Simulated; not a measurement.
What HF and r²SCAN cost for BSiH2OICl

BSiH2OICl (SMILES [SiH2]OB(Cl)I) has 7 atoms, and is taken here as neutral and with spin multiplicity 2. A run at the r²SCAN-D4/def2-SVP level (100 basis functions) needed 3.9 s, on 2 threads of an Arm Neoverse V1.

Neighbour distances include: B–I 2.14 Å, B–Cl 1.74 Å, Si–O 1.63 Å, B–O 1.30 Å. Single points, run with an electronic-structure code. Settings: unrestricted. Each one ran with 2 threads of an Arm Neoverse V1.

Method     Basis                     Energy (hartree)  Wall time  Notes
r²SCAN-D4  def2-SVP (100 functions)  −1148.46713       3.9 s      no search from other starts; core potential
HF         STO-3G (57 functions)     −7690.37287       0.79 s

No ratio is drawn from the two times, since the runs differ in settings.

The r²SCAN-D4/def2-SVP run was launched with:
    dft run input.yaml --threads 2 --pin off --max-ram 4350MiB --events-out events.jsonl --progress --plain --runs-dir runs

Times are wall-clock times, each measured once on a host shared with other jobs, which makes it rough. The times of the program are those of a development build of December 2026. Unless noted, its times include a search for a lower state from other starts. Results belong to these settings; their convergence is not shown here.
